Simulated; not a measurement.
# The cost of calculations on C6H3F3

C6H3F3 (SMILES FC1=CC2C(F)=C(F)C12) has 12 atoms, and is taken here as neutral and with spin multiplicity 1. A run at the CCSD(T)/def2-SVP level (141 basis functions) finished in 29 s, on 4 threads of an Arm Neoverse V2. Every run below took under a minute.

Neighbour distances: C–F 1.32 Å, C–C 1.34 to 1.58 Å, C–H 1.09 to 1.10 Å. Single points, computed with an electronic-structure code. Each run used 4 threads of an Arm Neoverse V2.
- MP2 (def2-TZVPP, 321 functions; 9 frozen orbitals): 7.2 s; energy −529.00674 hartree, correlation energy −1.67352 hartree
- CCSD(T) (def2-SVP, 141 functions; 9 frozen orbitals): 29 s; energy −528.10475 hartree, correlation energy −1.40444 hartree

No cost ratio is given, since the runs differ in settings.

Another geometry was used too. Neighbour distances: C–F 1.33 Å, C–C 1.33 to 1.56 Å, C–H 1.07 to 1.08 Å. Single point, run with an electronic-structure code. Settings: def2-SVP (141 functions); no search from other starts. r²SCAN-D4 took 1.5 s on 4 threads of an Arm Neoverse V2. Result: energy −529.17076 hartree.

The CCSD(T)/def2-SVP run was launched with `dft run input.yaml --threads 4 --pin off --max-ram 7830MiB --events-out events.jsonl --progress --plain --runs-dir runs`.

Each time is the wall time of a single run on a host shared with other jobs, which makes it rough. The program was a development build of December 2026, and later builds may differ in speed. Unless noted, its times include a search for a lower state from other starts. The results hold for the settings shown, and need not be converged.
